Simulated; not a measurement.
# The cost of calculations on C2BCl

C2BCl (SMILES [C]=[B-]=[C]Cl) has 4 atoms, and is taken here with a charge of −1 and with spin multiplicity 2. A run at the r²SCAN-D4/def2-SVPD level (87 basis functions) finished in 31 s, on 1 thread of an Arm Neoverse V1. Every run below took under a minute.

Neighbour distances: C–Cl 1.73 Å, B–C 1.36 to 1.46 Å. Single points, run with an electronic-structure code. Settings: unrestricted. Each one ran with 1 thread of an Arm Neoverse V1.

| Method | Basis | Energy (hartree) | Wall time | Notes |
| --- | --- | --- | --- | --- |
| r²SCAN-D4 | def2-SVPD (87 functions) | −560.75858 | 31 s | no search from other starts |
| HF | STO-3G (24 functions) | −553.37922 | 5.4 s |  |

No cost ratio is given, since the runs differ in settings. ⟨S²⟩ of the unrestricted determinant reaches 1.63, against 0.75 for a pure spin state.

The r²SCAN-D4/def2-SVPD run was launched with `dft run input.yaml --threads 1 --pin off --max-ram 2610MiB --events-out events.jsonl --progress --plain --runs-dir runs`.

Each time is the wall time of a single run on a shared host, where other jobs can slow it. The program was a development build of December 2026, and later builds may differ in speed. Unless noted, its times include a search for a lower state from other starts. The results hold for the settings shown, and need not be converged.
